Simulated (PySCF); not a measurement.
# What KT2 and PBE0 cost for C2H8BF2NSi

C2H8BF2NSi (SMILES FB(F)CCN[SiH3]) has 15 atoms, and is taken here as neutral and with spin multiplicity 1. An NMR calculation at the PBE0/pcSseg-1 level (166 basis functions) took 28 s in PySCF, on 1 thread of an Arm Neoverse N1. Every run below took under a minute.

Neighbour distances include: Si–N 1.73 Å, B–F 1.32 Å, C–N 1.44 Å, C–C 1.53 Å. NMR calculations, computed with PySCF 2.14.0 (with in-house routines). Settings: pcSseg-1 (166 functions); density fitting. Hardware for each run: 1 thread of an Arm Neoverse N1.
- KT2: 40 s; mean C shielding 150.3 ppm, mean H shielding 28.43 ppm, HOMO–LUMO gap 4.81 eV
- PBE0 (continuum solvent, methanol): 28 s; mean C shielding 154.2 ppm, mean H shielding 28.47 ppm, HOMO–LUMO gap 7.17 eV

No ratio is drawn from the two times, since the runs differ in settings.

Each time is the wall time of a single run on a host shared with other jobs, which makes it rough. The results hold for the settings shown, and need not be converged.
